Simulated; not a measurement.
# The cost of calculations on LiGeSi2H4F

LiGeSi2H4F has 9 atoms, and is taken here as neutral and with spin multiplicity 1. A run at the r²SCAN-D4/def2-SVP level (111 basis functions) needed 7.6 s, on 2 threads of an AMD EPYC (Zen 3).

Neighbour distances: Ge–Si 2.39 to 2.40 Å, Li–Si 2.63 Å, Li–F 1.67 Å, Si–H 1.47 to 1.51 Å. Single points, run with an electronic-structure code. Hardware for each run: 2 threads of an AMD EPYC (Zen 3).

| Method | Basis | Energy (hartree) | Wall time | Notes |
| --- | --- | --- | --- | --- |
| r²SCAN-D4 | def2-SVP (111 functions) | −2765.14256 | 7.6 s | no search from other starts |
| HF | STO-3G (50 functions) | −2730.63028 | 2.5 s |  |

No ratio is drawn from the two times, since the runs differ in settings. A busy host probably lengthened the run of HF/STO-3G.

The r²SCAN-D4/def2-SVP run was launched with `dft run input.yaml --threads 2 --pin off --max-ram 4350MiB --events-out events.jsonl --progress --plain --runs-dir runs`.

Each time is the wall time of a single run on a shared host, where other jobs can slow it. The times of the program are those of a development build of December 2026. Unless noted, its times include a search for a lower state from other starts. The results hold for the settings shown, and need not be converged.
